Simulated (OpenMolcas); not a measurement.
# Timings for MgBrF: PBE, CCSD(T) and more

MgBrF (SMILES [F][Mg][Br]) has 3 atoms, and is taken here as neutral and with spin multiplicity 1. A run at the CCSD(T)/def2-SVP level (64 basis functions) finished in 26 s in OpenMolcas, on 1 thread of an Arm Neoverse V2.

Neighbour distances: Mg–Br 2.30 Å, Mg–F 1.69 Å. Single points, run with OpenMolcas 26.06. Each one ran with 1 thread of an Arm Neoverse V2.

| Method | Basis | Energy (hartree) | Correlation energy (hartree) | HOMO–LUMO gap (eV) | Dipole (D) | Wall time | Notes |
| --- | --- | --- | --- | --- | --- | --- | --- |
| PBE | aug-cc-pVDZ (86 functions) | −2873.59967 | – | 4.83 | 0.24 | 18 s | also forces |
| HF | def2-SVP (64 functions) | −2871.14681 | – | 11.90 | 0.27 | 3.6 s | also forces |
| B3LYP | 6-31G* (64 functions) | −2873.93706 | – | 6.20 | 0.33 | 10 s | also forces |
| PBE0 | def2-SVP (64 functions) | −2873.25629 | – | 6.81 | 0.31 | 8.4 s | also forces |
| B2PLYP | def2-TZVP (111 functions) | −2873.76901 | – | – | – | 20 s | 11 frozen orbitals |
| MP2 | Ahlrichs_VTZ (64 functions) | −2871.91691 | −0.39874 | – | – | 4.8 s | 11 frozen orbitals; also forces |
| CCSD(T) | def2-SVP (64 functions) | −2871.60847 | −0.46166 | – | – | 26 s | 11 frozen orbitals |

On like hardware and at like settings, PBE0/def2-SVP took about 2.3 times as long as HF/def2-SVP. No ratio to HF/def2-SVP is drawn for the other higher levels, since the runs differ in settings.

The CCSD(T)/def2-SVP run was launched with `pymolcas calc.input > calc.log`.

Times are wall-clock times, each measured once on a shared host, where other jobs can slow it. Results belong to these settings; their convergence is not shown here.
